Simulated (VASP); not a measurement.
# How long does r²SCAN take for LaCuB3?

The system is a crystal of composition LaCuB3. A run at the r²SCAN level (5 atoms, 5×5×5 k mesh) took 3.1 min in VASP, with 1 MPI rank on an Intel Xeon. Every run below took under five minutes.

Cell: 5 atoms, space group I4mm, edges of 3.757, 3.757 and 5.296 Å, angles of 69.2°, 69.2° and 90°, 12.93 Å³ per atom. Single points with forces and stress, computed with VASP 6.6.1. Settings: a 5×5×5 k mesh; no spin polarisation. Each run used 1 MPI rank on an Intel Xeon.

| Method | Basis | Gap (eV) | Pressure (GPa) | Largest force (eV/Å) | Wall time | Notes |
| --- | --- | --- | --- | --- | --- | --- |
| revPBE | PAW (B, Cu, La), 600 eV | none | −4.8 | 2.171 | 51 s |  |
| r²SCAN | PAW (B, Cu, La), 660 eV | none | −7.0 | 2.185 | 3.1 min | also fields on a grid |

No ratio is drawn from the two times, since the runs differ in settings. The forces show that the atoms are well away from equilibrium. The time of r²SCAN includes a first step with PBE, which took 40 s.

Each step of the r²SCAN run was launched with `mpirun -np 1 vasp_std > vasp.out`.

Times are wall-clock times, each measured once on a host shared with other jobs, which makes it rough. Results belong to these settings; their convergence is not shown here.
